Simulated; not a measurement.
Timings for C2H8MgN: HF and r²SCAN

C2H8MgN has 12 atoms, and is taken here with a charge of +1 and with spin multiplicity 1. A run at the r²SCAN-D4/def2-SVP level (100 basis functions) needed 1.9 s, on 2 threads of an Arm Neoverse V1.

Neighbour distances include: Mg–N 2.09 Å, Mg–C 2.62 Å, C–N 1.48 Å, C–C 1.52 Å. Single points, computed with an electronic-structure code. Hardware for each run: 2 threads of an Arm Neoverse V1.

Method     Basis                     Energy (hartree)  Wall time  Notes
r²SCAN-D4  def2-SVP (100 functions)  −335.34428        1.9 s      no search from other starts
HF         STO-3G (32 functions)     −330.24777        0.12 s

No cost ratio is given, since the runs differ in settings.

The r²SCAN-D4/def2-SVP run was launched with:
    dft run input.yaml --threads 2 --pin off --max-ram 4350MiB --events-out events.jsonl --progress --plain --runs-dir runs

Times are wall-clock times, each measured once on a shared host, where other jobs can slow it. The program was a development build of December 2026, and later builds may differ in speed. Unless noted, its times include a search for a lower state from other starts. Results belong to these settings; their convergence is not shown here.
